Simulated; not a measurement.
# The cost of calculations on GaGeH4

GaGeH4 has 6 atoms, and is taken here as neutral and with spin multiplicity 2. A run at the MP2/def2-TZVP level (120 basis functions) finished in 6.6 s, on 1 thread of an Arm Neoverse V1. Every run below took under a minute.

Neighbour distances: Ga–Ge 2.47 Å, Ge–H 1.54 Å, Ga–H 1.60 Å. Single points, computed with an electronic-structure code. Settings: def2-TZVP (120 functions); unrestricted. Each run used 1 thread of an Arm Neoverse V1.
- PBE: 5.4 s; energy −4003.59354 hartree
- r²SCAN: 15 s; energy −4004.18860 hartree
- HF: 7.5 s; energy −4000.90674 hartree
- B3LYP: 8.4 s; energy −4004.31529 hartree
- MP2 (18 frozen orbitals): 6.6 s; energy −4001.36587 hartree, correlation energy −0.45912 hartree

No ratio to PBE is drawn for r²SCAN, B3LYP or MP2, because of different settings or searches for a lower state.

The MP2 run was launched with `dft run molecule.yaml --threads 1 --pin off --max-ram 3480MiB --events-out events.jsonl --progress --plain --runs-dir runs`.

Each time is the wall time of a single run on a host shared with other jobs, which makes it rough. The program was a development build of December 2026, and later builds may differ in speed. Unless noted, its times include a search for a lower state from other starts. The results hold for the settings shown, and need not be converged.
